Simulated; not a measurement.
# C3H9NSi2: results and run times by method

C3H9NSi2 (SMILES C#CN([SiH3])[SiH2]C) has 15 atoms, and is taken here as neutral and with spin multiplicity 1. A run at the CCSD(T)/def2-SVP level (137 basis functions) took 75 s, on 2 threads of an AMD EPYC (Zen 3).

Neighbour distances include: Si–N 1.77 to 1.78 Å, Si–C 1.87 Å, C–N 1.35 Å, C–C 1.22 Å. Single points, run with an electronic-structure code. Each run used 2 threads of an AMD EPYC (Zen 3).
- MP2 (def2-TZVPP, 334 functions; 14 frozen orbitals): 43 s; energy −752.16782 hartree, correlation energy −0.93731 hartree
- CCSD(T) (def2-SVP, 137 functions; 14 frozen orbitals): 75 s; energy −751.68367 hartree, correlation energy −0.85670 hartree

No ratio is drawn from the two times, since the runs differ in settings.

Another geometry was used too. Neighbour distances include: Si–N 1.75 Å, Si–C 1.89 Å, C–N 1.34 Å, C–C 1.20 Å. Single point, computed with an electronic-structure code. Settings: def2-SVP (137 functions); no search from other starts. r²SCAN-D4 took 8.2 s on 2 threads of an AMD EPYC (Zen 3). Result: energy −752.96175 hartree, HOMO–LUMO gap 5.49 eV.

The CCSD(T)/def2-SVP run was launched with `dft run input.yaml --threads 2 --pin off --max-ram 5220MiB --events-out events.jsonl --progress --plain --runs-dir runs`.

Times are wall-clock times, each measured once on a shared host, where other jobs can slow it. The times of the program are those of a development build of December 2026. Unless noted, its times include a search for a lower state from other starts. Results belong to these settings; their convergence is not shown here.
